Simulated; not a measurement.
The cost of calculations on Ga15Sb16

The system is a supercell of composition Ga15Sb16 with a charge of −3 per cell. A run at the HSE06 level (31 atoms, 1×1×1 shifted k mesh) finished in 3.1 min, on 8 threads of an Arm Neoverse V1.

Cell: 31 atoms, edges of 10.622 Å, angles of 109.5°, 29.76 Å³ per atom. Single points with forces, computed with an electronic-structure code. Settings: a 1×1×1 shifted k mesh; no spin polarisation. Each run used 8 threads of an Arm Neoverse V1.

Method  Basis                         Gap (eV)  Largest force (eV/Å)  Wall time
LDA     PAW (an earlier set), 420 eV  0.94      0.212                 9.7 s
PBEsol  PAW (an earlier set), 420 eV  0.99      0.093                 12 s
r²SCAN  PAW (an earlier set), 500 eV  1.29      0.317                 15 s
HSE06   PAW (an earlier set), 420 eV  –         0.260                 3.1 min

On like hardware and at like settings, HSE06 took about 19 times as long as LDA. No ratio to LDA is drawn for r²SCAN, since the runs differ in settings. At one k point in this cell, the results of HSE06 may be off.

The HSE06 run was launched with:
    dft run input.yaml --threads 8 --pin off --max-ram 18841MiB --backend cpu --events-out ev --progress --plain --runs-dir out

Each time is the wall time of a single run on a shared host, where other jobs can slow it. The times of the program are those of a development build of December 2026. Gaps lie between the cell's highest filled and lowest empty level on the k mesh. The 1×1×1 mesh is coarse, and a denser one would cost more. Results belong to these settings; their convergence is not shown here.
